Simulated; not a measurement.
BaAl2Te4: results and run times by method

The system is a crystal of composition BaAl2Te4. A relaxation of cell and atoms at the r²SCAN+rVV10 level (7 atoms, 6×6×6 k mesh) took 2.3 min, on 4 threads of an Arm Neoverse V2. Every run below took under five minutes.

Starting cell: 7 atoms, space group I-42m, edges of 9.013 Å, angles of 141.6°, 141.6° and 55.4°, 40.02 Å³ per atom. Relaxation of cell and atoms, run with an electronic-structure code. Further output: fields on a grid. Settings: plane waves to 500 eV with PAW; a 6×6×6 k mesh; no spin polarisation. r²SCAN+rVV10 took 2.3 min on 4 threads of an Arm Neoverse V2. Result: relaxed volume 40.57 Å³/atom, gap 1.25 eV.

Starting cell: 7 atoms, space group I-42m, edges of 7.716 Å, angles of 131.3°, 131.3° and 71.4°, 36.29 Å³ per atom. Relaxation of cell and atoms, computed with an electronic-structure code. Further output: fields on a grid. Settings: plane waves to 420 eV with PAW; a 6×6×6 k mesh; no spin polarisation. PBEsol took 2.0 min on 4 threads of an Arm Neoverse V2. Result: relaxed volume 40.02 Å³/atom, gap 0.87 eV.

The r²SCAN+rVV10 run was launched with:
    dft run input.yaml --threads 4 --pin off --max-ram 4608MiB --backend cpu --events-out ev --progress --plain --runs-dir out

Each time is the wall time of a single run on a host shared with other jobs, which makes it rough. The program was a development build of December 2026, and later builds may differ in speed. Gaps are read on the k mesh, which can miss the band edges. Results belong to these settings; their convergence is not shown here.
